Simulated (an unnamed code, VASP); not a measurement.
# The cost of calculations on BaSrTi2O6

The system is a periodic cell of composition BaSrTi2O6. A run at the HSE06 level (40 atoms, 1×1×1 k mesh) took 15 min in VASP, with 1 MPI rank on an Intel Xeon.

Cell: 40 atoms, space group Cc, edges of 7.881 Å, angles of 90°, 12.24 Å³ per atom. Single points with forces and stress, computed with VASP 6.6.1. Settings: plane waves to 520 eV with PAW (Ba_sv, O, Sr_sv, Ti_sv); no spin polarisation.

| Method | k mesh | Gap (eV) | Pressure (GPa) | Largest force (eV/Å) | Wall time | Hardware | Notes |
| --- | --- | --- | --- | --- | --- | --- | --- |
| PBEsol | 1×1×1 shifted | 2.66 | 1.5 | 0.193 | 27 min | 1 MPI rank, Intel Xeon Platinum 8259CL (Cascade Lake) | symmetry off |
| HSE06 | 1×1×1 | 3.47 | 3.5 | 2.206 | 15 min | 1 MPI rank, Intel Xeon | PRECFOCK = Fast |

No cost ratio is given, since the runs differ in hardware and settings. The time of HSE06 includes a first step with PBE, which took 2.9 min.

The cell is the same as above. Single point with forces, populations and analysis of states, computed with the unnamed code. Settings: plane waves to 420 eV with PAW; a 1×1×1 k mesh; no spin polarisation. Result: gap 3.47 eV, largest force 2.233 eV/Å.

The forces show that the atoms are well away from equilibrium.

Each step of the HSE06 (VASP) run was launched with `mpirun -np 1 vasp_gam > vasp.out`.

Times are wall-clock times, each measured once on a host shared with other jobs, which makes it rough. The unnamed code was a development build of December 2026. Gaps are read on the k mesh, which can miss the band edges. The 1×1×1 mesh is coarse, and a denser one would cost more. The results hold for the settings shown, and need not be converged.
